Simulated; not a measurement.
# The cost of calculations on CHLi2N

CHLi2N has 5 atoms, and is taken here as neutral and with spin multiplicity 1. A run at the r²SCAN-D4/def2-SVP level (51 basis functions) finished in 0.89 s, on 1 thread of an Intel Xeon Platinum 8581C (Emerald Rapids). Every run below took under ten seconds.

Neighbour distances include: C–N 1.17 Å, Li–N 2.01 to 2.02 Å, Li–C 2.22 to 2.24 Å, Li–Li 2.34 Å. Single points, computed with an electronic-structure code. Each run used 1 thread of an Intel Xeon Platinum 8581C (Emerald Rapids).
- r²SCAN-D4 (def2-SVP, 51 functions; no search from other starts): 0.89 s; energy −108.36915 hartree
- HF (STO-3G, 21 functions): 0.08 s; energy −106.41623 hartree

No cost ratio is given, since the runs differ in settings.

The r²SCAN-D4/def2-SVP run was launched with `dft run input.yaml --threads 1 --pin off --max-ram 2610MiB --events-out events.jsonl --progress --plain --runs-dir runs`.

Times are wall-clock times, each measured once on a host shared with other jobs, which makes it rough. The times of the program are those of a development build of December 2026. Unless noted, its times include a search for a lower state from other starts. The results hold for the settings shown, and need not be converged.
